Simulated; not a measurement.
# Timings for C5H6F2NS: r²SCAN, CCSD(T) and more

C5H6F2NS (SMILES C[n+]1cc(F)sc1CF) has 15 atoms, and is taken here with a charge of +1 and with spin multiplicity 1. A run at the CCSD(T)/def2-SVP level (160 basis functions) needed 2.0 min, on 4 threads of an Arm Neoverse N1. Every run below took under five minutes.

Neighbour distances include: C–S 1.71 to 1.75 Å, C–F 1.30 to 1.37 Å, C–N 1.33 to 1.48 Å, C–C 1.36 to 1.51 Å. Single points, run with an electronic-structure code. Each run used 4 threads of an Arm Neoverse N1.

| Method | Basis | Energy (hartree) | Correlation energy (hartree) | Wall time | Notes |
| --- | --- | --- | --- | --- | --- |
| MP2 | def2-TZVPP (374 functions) | −845.27294 | −1.66571 | 24 s | 13 frozen orbitals |
| CCSD(T) | def2-SVP (160 functions) | −844.36025 | −1.42292 | 2.0 min | 13 frozen orbitals |

No ratio is drawn from the two times, since the runs differ in settings.

Another geometry was used too. Neighbour distances include: C–S 1.71 to 1.74 Å, C–F 1.30 to 1.36 Å, C–N 1.33 to 1.44 Å, C–C 1.36 to 1.50 Å. Single point, computed with an electronic-structure code. Settings: def2-SVP (160 functions); no search from other starts. r²SCAN-D4 took 4.2 s on 4 threads of an Arm Neoverse N1. Result: energy −845.77610 hartree.

The CCSD(T)/def2-SVP run was launched with `dft run input.yaml --threads 4 --pin off --max-ram 7830MiB --events-out events.jsonl --progress --plain --runs-dir runs`.

Times are wall-clock times, each measured once on a shared host, where other jobs can slow it. The program was a development build of December 2026, and later builds may differ in speed. Unless noted, its times include a search for a lower state from other starts. The results hold for the settings shown, and need not be converged.
